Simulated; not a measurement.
SrGa2Te4 at 4 levels of theory: results, times and hardware

The system is a crystal of composition SrGa2Te4. A run at the HSE06 level (7 atoms, 4×4×4 k mesh) finished in 2.1 min, on 4 threads of an Intel Xeon 6975P-C (Granite Rapids). Every run below took under five minutes.

Cell: 7 atoms, space group I422, edges of 6.795 Å, angles of 104.2°, 104.2° and 120.6°, 33.52 Å³ per atom. Single points with forces and stress, computed with an electronic-structure code. Settings: no spin polarisation.

Method  Basis        k mesh  Gap (eV)  Pressure (GPa)  Largest force (eV/Å)  Wall time  Hardware                                        Notes
PBE     PAW, 420 eV  6×6×6   0.45      0.9             0.291                 9.5 s      4 threads, Intel Xeon 6975P-C (Granite Rapids)  also bands on a path
r²SCAN  PAW, 500 eV  4×4×4   0.70      0.0             0.001                 18 s       2 threads, Arm Neoverse V2
HSE06   PAW, 420 eV  4×4×4   1.04      −0.2            0.015                 2.1 min    4 threads, Intel Xeon 6975P-C (Granite Rapids)  also bands on a path
PBE0    PAW, 420 eV  4×4×4   1.65      −0.3            0.046                 2.2 min    4 threads, Intel Xeon 6975P-C (Granite Rapids)  also bands on a path

No ratio to PBE is drawn for r²SCAN, HSE06 or PBE0, since the runs differ in hardware or settings.

Starting cell: 7 atoms, space group I422, edges of 6.817 Å, angles of 104.2°, 104.2° and 120.6°, 33.84 Å³ per atom. Relaxation of cell and atoms, run with an electronic-structure code. Settings: plane waves to 500 eV with PAW; a 4×4×4 k mesh; no spin polarisation. r²SCAN took 18 s on 4 threads of an Intel Xeon 6975P-C (Granite Rapids). Result: relaxed volume 33.52 Å³/atom, gap 0.70 eV.

The HSE06 run was launched with:
    dft run input.yaml --threads 4 --pin off --max-ram 5529MiB --backend cpu --events-out ev --progress --plain --runs-dir out

Each time is the wall time of a single run on a shared host, where other jobs can slow it. The times of the program are those of a development build of December 2026. Gaps are read on the k mesh, which can miss the band edges. The results hold for the settings shown, and need not be converged.
